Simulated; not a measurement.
# How long does r²SCAN take for Lu2SiO5?

The system is a crystal of composition Lu2SiO5. A run at the r²SCAN level (16 atoms, 6×6×4 k mesh) needed 86 s, on 1 thread of an Intel Xeon Platinum 8375C (Ice Lake). Every run below took under five minutes.

Cell: 16 atoms, space group C2/m, edges of 6.195, 6.195 and 7.581 Å, angles of 117°, 117° and 53.2°, 12.54 Å³ per atom. Single points with forces and stress, computed with an electronic-structure code. Settings: a 6×6×4 k mesh; no spin polarisation. Each one ran with 1 thread of an Intel Xeon Platinum 8375C (Ice Lake).
- PBE (plane waves to 420 eV with PAW; also bands on a path, DOS, populations and fields on a grid): 4.1 min; gap 3.92 eV, pressure 0.0 GPa, largest force 0.004 eV/Å
- r²SCAN (plane waves to 500 eV with PAW): 86 s; gap 4.41 eV, pressure −5.1 GPa, largest force 0.332 eV/Å

No cost ratio is given, since the runs differ in settings.

The r²SCAN run was launched with `dft run input.yaml --threads 1 --pin off --max-ram 2560MiB --backend cpu --events-out ev --progress --plain --runs-dir out`.

Times are wall-clock times, each measured once on a shared host, where other jobs can slow it. The times of the program are those of a development build of December 2026. Gaps are read on the k mesh, which can miss the band edges. Results belong to these settings; their convergence is not shown here.
